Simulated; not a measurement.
C6H7Cl at 4 levels of theory: results, times and hardware

C6H7Cl (SMILES ClC1=CCC2CC12) has 14 atoms, and is taken here as neutral and with spin multiplicity 1. A run at the CCSD(T)/def2-SVP level (137 basis functions) took 23 s, on 4 threads of an Arm Neoverse V1. Every run below took under a minute.

Neighbour distances: C–Cl 1.74 Å, C–C 1.34 to 1.53 Å, C–H 1.09 to 1.11 Å. Single points, computed with an electronic-structure code. Hardware for each run: 4 threads of an Arm Neoverse V1.

Method   Basis                       Energy (hartree)  Correlation energy (hartree)  HOMO–LUMO gap (eV)  Dipole (D)  Wall time  Notes
PBE0     def2-SVPD (203 functions)   −692.28527        –                             6.71                2.12        5.7 s      also forces
MP2      def2-TZVPP (326 functions)  −691.98932        −1.16759                      –                   –           9.9 s      11 frozen orbitals
CCSD(T)  def2-SVP (137 functions)    −691.45136        −1.03838                      –                   –           23 s       11 frozen orbitals

No ratio to PBE0/def2-SVPD is drawn for MP2/def2-TZVPP or CCSD(T)/def2-SVP, since the runs differ in settings.

Another geometry was used too. Neighbour distances: C–Cl 1.72 Å, C–C 1.33 to 1.52 Å, C–H 1.07 to 1.09 Å. Single point, computed with an electronic-structure code. Settings: def2-SVP (137 functions); no search from other starts. r²SCAN-D4 took 2.0 s on 4 threads of an Arm Neoverse V1. Result: energy −692.52001 hartree.

The CCSD(T)/def2-SVP run was launched with:
    dft run input.yaml --threads 4 --pin off --max-ram 7830MiB --events-out events.jsonl --progress --plain --runs-dir runs

Times are wall-clock times, each measured once on a shared host, where other jobs can slow it. The program was a development build of December 2026, and later builds may differ in speed. Unless noted, its times include a search for a lower state from other starts. The results hold for the settings shown, and need not be converged.
